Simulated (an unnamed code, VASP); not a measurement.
# Ga2Sb2: results and run times by method

The system is an interface cell of composition Ga2Sb2.

Cell: 4 atoms, edges of 4.304, 4.304 and 6.119 Å, angles of 90°. Single points with forces, populations and analysis of states, run with the unnamed code. Settings: a 4×4×2 k mesh; no spin polarisation. Each one ran with one NVIDIA GB300 GPU and 8 threads of an Arm Neoverse V2.

| Method | Basis | Gap (eV) |
| --- | --- | --- |
| r²SCAN | PAW, 500 eV | 0.53 |
| HSE06 | PAW, 420 eV | 0.92 |

The cell is the same as above. Single points with forces and stress, run with VASP 6.6.1. Settings: no spin polarisation.

| Method | Basis | k mesh | Gap (eV) | Wall time | Hardware | Notes |
| --- | --- | --- | --- | --- | --- | --- |
| PBEsol | PAW (Ga_d, Sb), 400 eV | 6×6×4 | 0.05 | 32 s | 1 MPI rank, Intel Xeon Platinum 8481C (Sapphire Rapids) |  |
| r²SCAN | PAW (Ga_d, Sb), 440 eV | 4×4×2 | 0.51 | 96 s | 1 MPI rank, Intel Xeon Platinum 8481C (Sapphire Rapids) | also fields on a grid |
| HSE06 | PAW (Ga_d, Sb), 400 eV | 4×4×2 | 0.94 | 15 min | 1 MPI rank, Intel Xeon | also fields on a grid |

No ratio to PBEsol is drawn for r²SCAN or HSE06, since the runs differ in hardware or settings. The times of r²SCAN and HSE06 include a first step with PBE, which took 25 s and 12 s.

The HSE06 (unnamed code) run was launched with `dft run in.yaml --threads 8 --pin off --max-ram 118750MiB --runs-dir r --events-out ev --progress --plain --backend cuda --devices 0,`.

Times are wall-clock times, each measured once on a host shared with other jobs, which makes it rough. Gaps lie between the cell's highest filled and lowest empty level on the k mesh. Results belong to these settings; their convergence is not shown here.
